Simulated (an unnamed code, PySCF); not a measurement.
# How long does CCSD(T) take for C3H9AlOS?

C3H9AlOS (SMILES CC[O][AlH][S]C) has 15 atoms, and is taken here as neutral and with spin multiplicity 1. A run at the CCSD(T)/def2-SVP level (137 basis functions) finished in 18 s in the unnamed code, on 4 threads of an Arm Neoverse V1.

Neighbour distances include: Al–S 2.20 Å, C–S 1.83 Å, Al–O 1.64 Å, C–O 1.40 Å. TDDFT calculations with polarisability, run with PySCF 2.14.0 (with in-house routines). Settings: density fitting.
- OLYP (6-311+G(2d,p), 232 functions; 6 singlets; Tamm–Dancoff): lowest singlet excitation 4.82 eV, HOMO–LUMO gap 4.50 eV
- PBE0 (def2-SVPD, 206 functions; 6 singlets and 2 triplets; also fields on a grid): lowest singlet excitation 5.51 eV, HOMO–LUMO gap 6.48 eV

Another geometry was used too. Neighbour distances include: Al–S 2.17 Å, C–S 1.84 Å, Al–O 1.70 Å, C–O 1.40 Å. Single points, computed with the unnamed code. Hardware for each run: 4 threads of an Arm Neoverse V1.
- MP2 (def2-TZVPP, 334 functions; 14 frozen orbitals): 8.1 s; energy −834.35591 hartree, correlation energy −1.01532 hartree
- CCSD(T) (def2-SVP, 137 functions; 14 frozen orbitals): 18 s; energy −833.79457 hartree, correlation energy −0.90049 hartree

No ratio is drawn from the two times, since the runs differ in settings.

Neighbour distances include: Al–S 2.20 Å, C–S 1.83 Å, Al–O 1.64 Å, C–O 1.40 Å. Single point, computed with the unnamed code. Settings: def2-SVP (137 functions); no search from other starts. r²SCAN-D4 took 2.1 s on 4 threads of an Arm Neoverse V1. Result: energy −835.14396 hartree.

The CCSD(T)/def2-SVP run was launched with `dft run input.yaml --threads 4 --pin off --max-ram 7830MiB --events-out events.jsonl --progress --plain --runs-dir runs`.

Each time is the wall time of a single run on a shared host, where other jobs can slow it. The times of the unnamed code are those of a development build of December 2026. Unless noted, its times include a search for a lower state from other starts. Results belong to these settings; their convergence is not shown here.
